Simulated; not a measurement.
# What r²SCAN and CCSD(T) cost for C2H2Si

C2H2Si (SMILES [CH2]C#[Si-]) has 5 atoms, and is taken here with a charge of −1 and with spin multiplicity 2. A run at the CCSD(T)/def2-SVPD level (80 basis functions) needed 8.7 s, on 1 thread of an Arm Neoverse V2.

Neighbour distances: Si–C 1.71 Å, C–C 1.35 Å, C–H 1.10 Å. Single points, run with an electronic-structure code. Settings: unrestricted. Each one ran with 1 thread of an Arm Neoverse V2.

| Method | Basis | Energy (hartree) | Correlation energy (hartree) | Wall time | Notes |
| --- | --- | --- | --- | --- | --- |
| PBE0 | def2-TZVPD (135 functions) | −366.64469 | – | 5.7 s | also forces |
| MP2 | def2-TZVPPD (156 functions) | −366.16746 | −0.38807 | 9.3 s | 7 frozen orbitals |
| CCSD(T) | def2-SVPD (80 functions) | −365.99315 | −0.40050 | 8.7 s | 7 frozen orbitals |

No ratio to PBE0/def2-TZVPD is drawn for MP2/def2-TZVPPD or CCSD(T)/def2-SVPD, since the runs differ in settings. The highest filled level lies above zero in at least one run, where the extra charge is then held only by the finite basis. ⟨S²⟩ of the unrestricted determinant reaches 1.36, against 0.75 for a pure spin state. The T1 diagnostic reaches 0.064, so coupled cluster is less dependable here than usual.

Another geometry was used too. Neighbour distances: Si–C 1.72 Å, C–C 1.33 Å, C–H 1.11 to 1.12 Å. Single point, computed with an electronic-structure code. Settings: def2-SVPD (80 functions); unrestricted; no search from other starts. r²SCAN-D4 took 3.3 s on 1 thread of an Arm Neoverse V2. Result: energy −366.60614 hartree.

The CCSD(T)/def2-SVPD run was launched with `dft run input.yaml --threads 1 --pin off --max-ram 2610MiB --events-out events.jsonl --progress --plain --runs-dir runs`.

Each time is the wall time of a single run on a host shared with other jobs, which makes it rough. The times of the program are those of a development build of December 2026. Unless noted, its times include a search for a lower state from other starts. The results hold for the settings shown, and need not be converged.
